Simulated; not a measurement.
# Mn3Co: results and run times by method

The system is a crystal of composition Mn3Co. A relaxation of cell and atoms at the r²SCAN level (8 atoms, 4×4×4 k mesh) took 1.7 min, on 1 thread of a virtual AMD Turin (Zen 5).

Starting cell: 8 atoms, space group Pm-3n, edges of 4.420 Å, angles of 90°, 10.79 Å³ per atom. Relaxations of cell and atoms, run with an electronic-structure code.
- PBE (plane waves to 420 eV with PAW; 8×8×8 mesh; no spin polarisation): 63 s on 1 thread of an Arm Neoverse V1; relaxed volume 10.64 Å³/atom, no gap
- r²SCAN (plane waves to 500 eV with PAW; 4×4×4 mesh; spin-polarised; also populations): 1.7 min on 1 thread of a virtual AMD Turin (Zen 5); relaxed volume 11.07 Å³/atom, no gap, net moment 12.83 μB

No cost ratio is given, since the runs differ in hardware and settings.

The r²SCAN run was launched with `dft run input.yaml --threads 1 --pin off --max-ram 3072MiB --backend cpu --events-out ev --progress --plain --runs-dir out`.

Times are wall-clock times, each measured once on a shared host, where other jobs can slow it. The program was a development build of December 2026, and later builds may differ in speed. Some runs may not have reached the lowest state. The results hold for the settings shown, and need not be converged.
